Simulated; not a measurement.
# The cost of calculations on GaSiH7O2

GaSiH7O2 has 11 atoms, and is taken here as neutral and with spin multiplicity 1. A geometry optimisation at the r²SCAN/def2-SVP level (113 basis functions) needed 33 s, on 4 threads of an Arm Neoverse V1. Every run below took under a minute.

Neighbour distances at the start include: Ga–O 1.80 Å, Si–O 1.68 Å, Ga–H 1.55 to 1.56 Å, Si–H 1.49 to 1.50 Å. No bond of normal length joins GaH3O and SiH4O, which come within 2.20 Å. Geometry optimisation, run with an electronic-structure code. Settings: def2-SVP (113 functions). r²SCAN took 33 s on 4 threads of an Arm Neoverse V1. Result: energy −2368.49080 hartree, dipole 1.64 D.

Neighbour distances at the start include: Ga–O 1.81 Å, Si–O 1.69 Å, Ga–H 1.57 to 1.58 Å, Si–H 1.50 to 1.51 Å. No bond of normal length joins GaH3O and SiH4O, which come within 2.20 Å. Geometry optimisation, run with an electronic-structure code. Settings: def2-SVP (113 functions). PBE took 14 s on 2 threads of an Intel Xeon Platinum 8488C (Sapphire Rapids). Result: energy −2367.98116 hartree, dipole 1.41 D.

The r²SCAN run was launched with `dft run input.yaml --threads 4 --pin off --max-ram 5120MiB --backend cpu --events-out ev --progress --plain --runs-dir out`.

Each time is the wall time of a single run on a host shared with other jobs, which makes it rough. The program was a development build of December 2026, and later builds may differ in speed. Unless noted, its times include a search for a lower state from other starts. Results belong to these settings; their convergence is not shown here.
